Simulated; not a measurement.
# Timings for InSiPH3: HF and r²SCAN

InSiPH3 has 6 atoms, and is taken here as neutral and with spin multiplicity 2. A run at the r²SCAN-D4/def2-SVP level (77 basis functions) needed 11 s, on 1 thread of an Arm Neoverse V1. Every run below took under a minute.

Neighbour distances: In–P 2.75 Å, In–Si 2.97 Å, Si–P 2.21 Å, P–H 1.41 Å. No bond of normal length joins InSiPH, H and H, which come within 0.82 Å. Single points, computed with an electronic-structure code. Settings: unrestricted. Each run used 1 thread of an Arm Neoverse V1.
- r²SCAN-D4 (def2-SVP, 77 functions; no search from other starts; core potential): 11 s; energy −822.51696 hartree
- HF (STO-3G, 48 functions): 6.9 s; energy −6306.95383 hartree

No ratio is drawn from the two times, since the runs differ in settings.

The r²SCAN-D4/def2-SVP run was launched with `dft run input.yaml --threads 1 --pin off --max-ram 2610MiB --events-out events.jsonl --progress --plain --runs-dir runs`.

Each time is the wall time of a single run on a shared host, where other jobs can slow it. The program was a development build of December 2026, and later builds may differ in speed. Unless noted, its times include a search for a lower state from other starts. Results belong to these settings; their convergence is not shown here.
